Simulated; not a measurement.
# How long does CCSD(T) take for AgPH2S?

AgPH2S (SMILES S[PH][Ag]) has 5 atoms, and is taken here as neutral and with spin multiplicity 1. A run at the CCSD(T)/def2-TZVP level (126 basis functions) needed 46 s, on 1 thread of an Arm Neoverse V1.

Neighbour distances: Ag–P 2.37 Å, P–S 2.16 Å, S–H 1.35 Å, P–H 1.43 Å. Single points, computed with an electronic-structure code. Settings: core potential. Each run used 1 thread of an Arm Neoverse V1.

| Method | Basis | Energy (hartree) | Correlation energy (hartree) | HOMO–LUMO gap (eV) | Dipole (D) | Wall time | Notes |
| --- | --- | --- | --- | --- | --- | --- | --- |
| PBE0 | def2-TZVPD (147 functions) | −887.50570 | – | 3.45 | 2.91 | 6.9 s | also forces |
| CCSD(T) | def2-TZVP (126 functions) | −886.41885 | −0.84170 | – | – | 46 s | 10 frozen orbitals |

No ratio is drawn from the two times, since the runs differ in settings.

Another geometry was used too. Neighbour distances: Ag–P 2.38 Å, P–S 2.12 Å, S–H 1.33 Å, P–H 1.40 Å. Single point, run with an electronic-structure code. Settings: def2-SVP (77 functions); no search from other starts; core potential. r²SCAN-D4 took 2.7 s on 1 thread of an Arm Neoverse V1. Result: energy −887.47947 hartree.

The CCSD(T)/def2-TZVP run was launched with `dft run input.yaml --threads 1 --pin off --max-ram 2610MiB --events-out events.jsonl --progress --plain --runs-dir runs`.

Times are wall-clock times, each measured once on a host shared with other jobs, which makes it rough. The program was a development build of December 2026, and later builds may differ in speed. Unless noted, its times include a search for a lower state from other starts. Results belong to these settings; their convergence is not shown here.
